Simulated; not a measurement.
# Si214P at 2 levels of theory: results, times and hardware

The system is a supercell of composition Si214P with a charge of −2 per cell. A run at the HSE06 level (215 atoms, 1×1×1 shifted k mesh) took 7.9 min, on one NVIDIA GB200 GPU and 8 threads of an Arm Neoverse V2.

Cell: 215 atoms, edges of 16.298 Å, angles of 90°, 20.14 Å³ per atom. Single point with forces, populations and analysis of states, computed with an electronic-structure code. Settings: plane waves to 420 eV with PAW; a 1×1×1 shifted k mesh; spin-polarised; symmetry off. HSE06 took 7.9 min on one NVIDIA GB200 GPU and 8 threads of an Arm Neoverse V2. Result: largest force 0.312 eV/Å.

At one k point in this cell, the results of HSE06 may be off.

Starting cell: 215 atoms, edges of 16.298 Å, angles of 90°, 20.14 Å³ per atom. Its atoms' positions may differ from those above. Relaxation of the atoms, run with an electronic-structure code. Further output: populations. Settings: plane waves to 420 eV with PAW; a 1×1×1 shifted k mesh; spin-polarised; symmetry off. PBEsol took 49 s on one NVIDIA GB200 GPU and 8 threads of an Arm Neoverse V2. Result: no gap.

The HSE06 run was launched with `dft run in.yaml --threads 8 --pin off --max-ram 118750MiB --runs-dir r --events-out ev --progress --plain --backend cuda --devices 0, --max-vram 170GiB`.

Times are wall-clock times, each measured once on a host shared with other jobs, which makes it rough. Other jobs may have used the GPU too. The times of the program are those of a development build of December 2026. With spin, its times can include a search for a lower state. Some runs may not have reached the lowest state. The results hold for the settings shown, and need not be converged.
